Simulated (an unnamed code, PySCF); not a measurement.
AgCl2 at 14 levels of theory: results, times and hardware

AgCl2 has 3 atoms, and is taken here with a charge of +1 and with spin multiplicity 1. A run at the CCSD(T)/def2-TZVPPD level (158 basis functions) needed 12 s in the unnamed code, on 2 threads of an Intel Xeon Platinum 8488C (Sapphire Rapids).

Neighbour distances: Ag–Cl 2.52 Å, Cl–Cl 1.99 Å. Single points, computed with the unnamed code. Settings: core potential. Each one ran with 2 threads of an Intel Xeon Platinum 8488C (Sapphire Rapids).

Method     Basis                        Energy (hartree)  Correlation energy (hartree)  HOMO–LUMO gap (eV)  Wall time  Notes
PBE-D4     def2-TZVPPD (158 functions)  −1066.75102       –                             –                   1.1 s
revPBE-D4  def2-TZVPPD (158 functions)  −1067.01120       –                             –                   1.1 s
B97M-V     def2-TZVPPD (158 functions)  −1066.85654       –                             –                   3.0 s
r²SCAN-D4  def2-TZVPPD (158 functions)  −1067.09297       –                             –                   1.9 s
B3LYP-D4   def2-TZVPPD (158 functions)  −1067.19490       –                             –                   1.8 s
PBE0-D4    def2-TZVPPD (158 functions)  −1066.80703       –                             5.03                1.6 s
ωB97M-V    def2-TZVPPD (158 functions)  −1067.00654       –                             –                   4.1 s
B2PLYP     def2-TZVPPD (158 functions)  −1066.76755       –                             –                   2.9 s      10 frozen orbitals
MP2        def2-QZVPPD (246 functions)  −1066.03482       −1.13015                      –                   4.9 s      10 frozen orbitals
CCSD(T)    def2-TZVPPD (158 functions)  −1065.93089       −1.05347                      –                   12 s       10 frozen orbitals

At the same numerical settings on the same kind of machine, ωB97M-V/def2-TZVPPD took about 3.9 times as long as PBE-D4/def2-TZVPPD, B2PLYP/def2-TZVPPD about 2.7 times and CCSD(T)/def2-TZVPPD about 11 times. No ratio to PBE-D4/def2-TZVPPD is drawn for MP2/def2-QZVPPD, since the runs differ in settings.

Another geometry was used too. Neighbour distances: Ag–Cl 2.57 Å, Cl–Cl 2.04 Å. Single points, computed with PySCF 2.14.0 (with in-house routines). Settings: def2-TZVP (114 functions); density fitting; core potential. Hardware for each run: 1 thread of an Arm Neoverse V1.

Method         Energy (hartree)  HOMO–LUMO gap (eV)
PBE-D3(BJ)     −1066.74871       2.51
r²SCAN-D3(BJ)  −1067.09061       2.99
HF             −1064.87562       11.86
B3LYP-D3(BJ)   −1067.19459       4.32

No ratio to PBE-D3(BJ) is drawn for r²SCAN-D3(BJ) or B3LYP-D3(BJ), because of different settings or a very short run.

The CCSD(T)/def2-TZVPPD run was launched with:
    dft run in.yaml --threads 2 --pin off --events-out ev --progress --plain --max-ram 5222MiB

Times are wall-clock times, each measured once on a host shared with other jobs, which makes it rough. The unnamed code was a development build of December 2026, and later builds may differ in speed. Unless noted, its times include a search for a lower state from other starts. Results belong to these settings; their convergence is not shown here.
